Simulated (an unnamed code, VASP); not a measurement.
# What HSE06 cost for TiP

The system is a crystal of composition TiP. A relaxation of cell and atoms at the HSE06 level (4 atoms, 4×4×4 k mesh) needed 72 s in the unnamed code, on one NVIDIA H100 GPU and 2 threads of an AMD EPYC 7R13 (Zen 3).

Starting cell: 4 atoms, space group P6_3/mmc, edges of 4.234, 4.234 and 4.871 Å, angles of 90°, 90° and 120°, 18.90 Å³ per atom. Relaxations of cell and atoms, computed with the unnamed code. Further output: fields on a grid. Settings: no spin polarisation.

| Method | Basis | k mesh | Relaxed volume (Å³/atom) | Gap (eV) | Wall time | Hardware |
| --- | --- | --- | --- | --- | --- | --- |
| r²SCAN | PAW, 500 eV | 7×7×6 | 18.77 | none | 19 s | 2 threads, Arm Neoverse V2 |
| HSE06 | PAW, 420 eV | 4×4×4 | 18.49 | none | 72 s | 1 × NVIDIA H100 + 2 threads, AMD EPYC 7R13 (Zen 3) |
| PBE0 | PAW, 420 eV | 4×4×4 | 18.43 | none | 1.8 min | 1 × NVIDIA H100 + 2 threads, AMD EPYC 7R13 (Zen 3) |

No ratio to r²SCAN is drawn for HSE06 or PBE0, since the runs differ in hardware and settings.

The cell is the same as at the start above. Single points with forces and stress, run with VASP 6.6.1. Settings: no spin polarisation.

| Method | Basis | k mesh | Gap (eV) | Pressure (GPa) |
| --- | --- | --- | --- | --- |
| PBE | PAW (P_GW, Ti_sv_GW), 500 eV | 3×3×2 | none | −1.5 |
| r²SCAN0 | PAW (P, Ti_sv), 440 eV | 4×4×3 | none | −4.0 |

Each step of the r²SCAN0 run was launched with `mpirun -np 1 vasp_std > vasp.out`.

Each time is the wall time of a single run on a shared host, where other jobs can slow it. Other jobs may have used the GPU too. The times of the unnamed code are those of a development build of December 2026. The 3×3×2 mesh is coarse, and a denser one would cost more. The results hold for the settings shown, and need not be converged.
